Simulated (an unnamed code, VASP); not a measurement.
# The cost of calculations on Cd15S16

The system is a supercell of composition Cd15S16 with a charge of −1 per cell. A run at the r²SCANh level (31 atoms, 1×1×1 k mesh) needed 35 min in VASP, on one NVIDIA H100 GPU and 4 MPI ranks on an AMD EPYC 7R13 (Zen 3).

Cell: 31 atoms, edges of 8.328, 8.328 and 13.535 Å, angles of 90°, 90° and 120°, 26.22 Å³ per atom. Single points with forces, stress and populations, run with VASP 6.6.1. Settings: a 1×1×1 k mesh; spin-polarised; total moment held.

| Method | Basis | Largest force (eV/Å) | Net moment (μB) | Wall time | Hardware | Notes |
| --- | --- | --- | --- | --- | --- | --- |
| PBE | PAW (Cd, S), 400 eV | 0.050 | 1.00 | 3.8 min | 1 MPI rank, AMD EPYC (Zen 5) |  |
| r²SCANh | PAW (Cd, S), 440 eV | 0.207 | 1.00 | 35 min | 1 × NVIDIA H100 + 4 MPI ranks, AMD EPYC 7R13 (Zen 3) | PRECFOCK = Fast; also fields on a grid |

No cost ratio is given, since the runs differ in hardware and settings. The time of r²SCANh includes a first step with PBE, which took 7.6 min. A busy host probably lengthened the run of r²SCANh.

Cell: 31 atoms, edges of 8.328, 8.328 and 13.535 Å, angles of 90°, 90° and 120°, 26.22 Å³ per atom. Its atoms' positions may differ from those above. Single points with forces, computed with the unnamed code. Settings: spin-polarised; total moment held. Hardware for each run: 8 threads of an Intel Xeon Platinum 8488C (Sapphire Rapids).

| Method | Basis | k mesh | Gap (eV) | Largest force (eV/Å) | Net moment (μB) |
| --- | --- | --- | --- | --- | --- |
| PBE | PAW (an earlier set), 420 eV | 2×2×2 shifted | none | 0.184 | 1.00 |
| r²SCAN | PAW (an earlier set), 500 eV | 1×1×1 shifted | 0.08 | 0.075 | 1.00 |

Each step of the r²SCANh run was launched with `mpirun -np 4 vasp_gam > vasp.out`.

Times are wall-clock times, each measured once on a host shared with other jobs, which makes it rough. Other jobs may have used the GPU too. Gaps lie between the cell's highest filled and lowest empty level on the k mesh. The 1×1×1 mesh is coarse, and a denser one would cost more. The results hold for the settings shown, and need not be converged.
